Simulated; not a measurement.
# What PBE and CCSD(T) cost for CGe3

CGe3 has 4 atoms, and is taken here as neutral and with spin multiplicity 1. A run at the CCSD(T)/def2-TZVPP level (175 basis functions) needed 19 s, on 4 threads of an Arm Neoverse V2, building on an earlier run.

Neighbour distances: Ge–Ge 2.61 Å, Ge–C 1.87 to 2.07 Å. Single points, run with an electronic-structure code. Settings: no search from other starts; started from an earlier run. Each one ran with 4 threads of an Arm Neoverse V2.

| Method | Basis | Energy (hartree) | Correlation energy (hartree) | HOMO–LUMO gap (eV) | Dipole (D) | Wall time | Notes |
| --- | --- | --- | --- | --- | --- | --- | --- |
| PBE-D4 | def2-TZVP (175 functions) | −6268.12490 | – | 1.55 | – | 1.6 s |  |
| r²SCAN-D4 | def2-TZVP (175 functions) | −6269.04269 | – | 1.80 | 0.01 | 4.3 s | also forces |
| HF | def2-TZVP (175 functions) | −6263.92657 | – | 7.42 | – | 2.2 s |  |
| CAM-B3LYP-D4 | def2-TZVP (175 functions) | −6269.42388 | – | 4.98 | – | 3.5 s |  |
| PBE0-D4 | def2-TZVP (175 functions) | −6268.26713 | – | 3.04 | – | 3.6 s |  |
| MP2 | def2-TZVP (175 functions) | −6264.77874 | −0.85210 | – | – | 2.7 s | 28 frozen orbitals |
| RPA@PBE | def2-TZVP (175 functions) | −6265.10402 | −1.25487 | – | – | 3.2 s | 28 frozen orbitals |
| CCSD(T) | def2-TZVPP (175 functions) | −6264.80813 | −0.88149 | – | – | 19 s | 28 frozen orbitals |

No ratio to PBE-D4/def2-TZVP is drawn for the higher levels, because of different settings or a start from an earlier run.

The CCSD(T)/def2-TZVPP run was launched with `dft run in.yaml --threads 4 --pin off --events-out ev --progress --plain --max-ram 4787MiB`.

Times are wall-clock times, each measured once on a shared host, where other jobs can slow it. The program was a development build of December 2026, and later builds may differ in speed. Results belong to these settings; their convergence is not shown here.
